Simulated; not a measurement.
# The cost of calculations on Zr3Sb

The system is a crystal of composition Zr3Sb. A relaxation of cell and atoms at the r²SCAN level (8 atoms, 6×6×8 k mesh) finished in 5.0 min, on 1 thread of an Arm Neoverse V1. Every run below took under ten minutes.

Starting cell: 8 atoms, space group P6_3/mmc, edges of 6.291, 6.291 and 5.208 Å, angles of 90°, 90° and 120°, 22.31 Å³ per atom. Relaxations of cell and atoms, run with an electronic-structure code. Settings: a 6×6×8 k mesh; no spin polarisation. Each run used 1 thread of an Arm Neoverse V1.
- PBE (plane waves to 420 eV with PAW): 2.1 min; relaxed volume 22.15 Å³/atom, no gap
- r²SCAN (plane waves to 500 eV with PAW): 5.0 min; relaxed volume 22.07 Å³/atom, no gap

No cost ratio is given, since the runs differ in settings.

The r²SCAN run was launched with `dft run input.yaml --threads 1 --pin off --max-ram 2560MiB --backend cpu --events-out ev --progress --plain --runs-dir out`.

Each time is the wall time of a single run on a shared host, where other jobs can slow it. The times of the program are those of a development build of December 2026. Results belong to these settings; their convergence is not shown here.
